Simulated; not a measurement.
Timings for B7Ge: PBE, CCSD(T) and more

B7Ge has 8 atoms, and is taken here with a charge of +1 and with spin multiplicity 1. A run at the CCSD(T)/def2-SVP level (130 basis functions) needed 18 s, on 4 threads of an Arm Neoverse V2, building on an earlier run.

Neighbour distances: B–Ge 1.97 to 2.38 Å, B–B 1.56 to 1.84 Å. Single points, run with an electronic-structure code. Settings: no search from other starts. Each run used 4 threads of an Arm Neoverse V2.

Method    Basis                      Energy (hartree)  Correlation energy (hartree)  HOMO–LUMO gap (eV)  Wall time  Notes
PBE-D4    def2-TZVP (265 functions)  −2249.91221       –                             0.18                3.0 s      started from an earlier run
B3LYP-D4  def2-TZVP (265 functions)  −2250.54033       –                             1.40                4.8 s      started from an earlier run
PBE0-D4   def2-TZVP (265 functions)  −2249.97758       –                             1.67                5.0 s
CCSD(T)   def2-SVP (130 functions)   −2248.01897       −0.83272                      –                   18 s       16 frozen orbitals; started from an earlier run

No ratio to PBE-D4/def2-TZVP is drawn for B3LYP-D4/def2-TZVP, PBE0-D4/def2-TZVP or CCSD(T)/def2-SVP, because of different settings or a start from an earlier run.

The starting geometry is the same as above. Geometry optimisation, computed with an electronic-structure code. Settings: def2-SVP (130 functions); no search from other starts. r²SCAN-D4 took 13 s on 4 threads of an Arm Neoverse V2. Result: energy −2249.94553 hartree, HOMO–LUMO gap 1.79 eV.

The CCSD(T)/def2-SVP run was launched with:
    dft run in.yaml --threads 4 --pin off --events-out ev --progress --plain --max-ram 4787MiB

Each time is the wall time of a single run on a shared host, where other jobs can slow it. The times of the program are those of a development build of December 2026. Results belong to these settings; their convergence is not shown here.
